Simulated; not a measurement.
# Ge48H8: results and run times by method

The system is a slab of composition Ge48H8. A run at the HSE06 level (56 atoms, 2×2×1 k mesh) needed 21 min, on 16 threads of an Arm Neoverse V2.

Cell: 56 atoms, edges of 8.023, 8.023 and 31.612 Å, angles of 90°. Single points with fields on a grid, run with an electronic-structure code. Settings: a 2×2×1 k mesh; no spin polarisation.
- r²SCAN (plane waves to 500 eV with PAW): 1.9 min on 16 threads of an Arm Neoverse N1; gap 0.11 eV
- HSE06 (plane waves to 420 eV with PAW): 21 min on 16 threads of an Arm Neoverse V2; gap 0.45 eV

No cost ratio is given, since the runs differ in hardware and settings.

The HSE06 run was launched with `dft run input.yaml --threads 16 --pin off --max-ram 32768MiB --backend cpu --events-out ev --progress --plain --runs-dir out`.

Each time is the wall time of a single run on a shared host, where other jobs can slow it. The program was a development build of December 2026, and later builds may differ in speed. Gaps lie between the cell's highest filled and lowest empty level on the k mesh. Results belong to these settings; their convergence is not shown here.
